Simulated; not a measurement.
CH6B2O at 11 levels of theory: results, times and hardware

CH6B2O (SMILES BCBO) has 10 atoms, and is taken here as neutral and with spin multiplicity 1. A run at the CCSD(T)/def2-TZVPP level (208 basis functions) needed 57 s, on 2 threads of an Arm Neoverse V2. Every run below took under a minute.

Neighbour distances include: B–O 1.35 Å, B–C 1.54 to 1.58 Å, O–H 0.96 Å, C–H 1.09 to 1.10 Å. Single points, computed with an electronic-structure code. Hardware for each run: 2 threads of an Arm Neoverse V2.

Method     Basis                       Energy (hartree)  Correlation energy (hartree)  HOMO–LUMO gap (eV)  Dipole (D)  Wall time  Notes
LDA        def2-TZVPP (208 functions)  −165.21431        –                             4.62                –           1.1 s
BLYP-D4    def2-TZVPP (208 functions)  −166.67839        –                             4.86                –           1.9 s
B97M-V     def2-TZVPP (208 functions)  −166.73510        –                             5.48                –           8.5 s
r²SCAN-D4  def2-TZVPP (208 functions)  −166.63466        –                             5.45                1.80        4.3 s      also forces
HSE06-D4   def2-TZVPP (208 functions)  −166.52092        –                             6.38                –           2.5 s
PBE0-D4    def2-TZVPP (208 functions)  −166.53130        –                             7.17                –           2.3 s
ωB97X-V    def2-TZVPP (208 functions)  −166.68674        –                             11.79               –           7.0 s
PBE-QIDH   def2-TZVPP (208 functions)  −166.50463        –                             –                   –           4.0 s      4 frozen orbitals
MP2        def2-QZVPP (408 functions)  −166.36646        −0.66111                      –                   –           16 s       4 frozen orbitals
RPA@PBE    def2-TZVPP (208 functions)  −166.70611        −1.04870                      –                   –           4.0 s      4 frozen orbitals
CCSD(T)    def2-TZVPP (208 functions)  −166.37667        −0.67951                      –                   –           57 s       4 frozen orbitals

On like hardware and at like settings, PBE-QIDH/def2-TZVPP took about 3.6 times as long as LDA/def2-TZVPP, RPA@PBE/def2-TZVPP about 3.6 times and CCSD(T)/def2-TZVPP about 51 times. No ratio to LDA/def2-TZVPP is drawn for r²SCAN-D4/def2-TZVPP or MP2/def2-QZVPP, since the runs differ in settings.

The CCSD(T)/def2-TZVPP run was launched with:
    dft run in.yaml --threads 2 --pin off --events-out ev --progress --plain --max-ram 4352MiB

Each time is the wall time of a single run on a shared host, where other jobs can slow it. The program was a development build of December 2026, and later builds may differ in speed. Unless noted, its times include a search for a lower state from other starts. The results hold for the settings shown, and need not be converged.
